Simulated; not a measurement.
# C8H10 at 3 levels of theory: results, times and hardware

C8H10 (SMILES C=CC1=C(C)CC=C1) has 18 atoms, and is taken here as neutral and with spin multiplicity 1. A run at the CCSD(T)/def2-SVP level (162 basis functions) took 2.4 min, on 2 threads of an Arm Neoverse V1. Every run below took under five minutes.

Neighbour distances: C–C 1.34 to 1.51 Å, C–H 1.09 to 1.11 Å. Single points, run with an electronic-structure code. Hardware for each run: 2 threads of an Arm Neoverse V1.

| Method | Basis | Energy (hartree) | Correlation energy (hartree) | Wall time | Notes |
| --- | --- | --- | --- | --- | --- |
| MP2 | def2-TZVPP (388 functions) | −310.12489 | −1.29809 | 35 s | 8 frozen orbitals |
| CCSD(T) | def2-SVP (162 functions) | −309.68083 | −1.18834 | 2.4 min | 8 frozen orbitals |

No cost ratio is given, since the runs differ in settings.

Another geometry was used too. Neighbour distances: C–C 1.33 to 1.50 Å, C–H 1.07 to 1.09 Å. Single point, computed with an electronic-structure code. Settings: def2-SVP (162 functions); no search from other starts. r²SCAN-D4 took 5.4 s on 2 threads of an Arm Neoverse V1. Result: energy −310.40514 hartree, HOMO–LUMO gap 3.58 eV.

The CCSD(T)/def2-SVP run was launched with `dft run input.yaml --threads 2 --pin off --max-ram 5220MiB --events-out events.jsonl --progress --plain --runs-dir runs`.

Each time is the wall time of a single run on a host shared with other jobs, which makes it rough. The program was a development build of December 2026, and later builds may differ in speed. Unless noted, its times include a search for a lower state from other starts. Results belong to these settings; their convergence is not shown here.
